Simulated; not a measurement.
# What PBE and r²SCAN cost for NaZrS2

The system is a crystal of composition NaZrS2. A run at the r²SCAN level (8 atoms, 12×12×4 k mesh) finished in 6.0 min, on 1 thread of an Intel Xeon Platinum 8259CL (Cascade Lake).

Cell: 8 atoms, space group P6_3mc, edges of 3.616, 3.616 and 14.264 Å, angles of 90°, 90° and 120°, 20.18 Å³ per atom. Single points with forces and stress, computed with an electronic-structure code. Settings: no spin polarisation. Hardware for each run: 1 thread of an Intel Xeon Platinum 8259CL (Cascade Lake).
- PBE (plane waves to 420 eV with PAW; 6×6×2 mesh): 11 s; no gap, pressure 0.1 GPa, largest force 0.005 eV/Å
- r²SCAN (plane waves to 500 eV with PAW; 12×12×4 mesh; also bands on a path, DOS, Bader charges, populations and fields on a grid): 6.0 min; no gap, pressure −0.6 GPa, largest force 0.016 eV/Å

No ratio is drawn from the two times, since the runs differ in settings.

The r²SCAN run was launched with `dft run input.yaml --threads 1 --pin off --max-ram 2560MiB --backend cpu --events-out ev --progress --plain --runs-dir out`.

Times are wall-clock times, each measured once on a host shared with other jobs, which makes it rough. The program was a development build of December 2026, and later builds may differ in speed. Results belong to these settings; their convergence is not shown here.
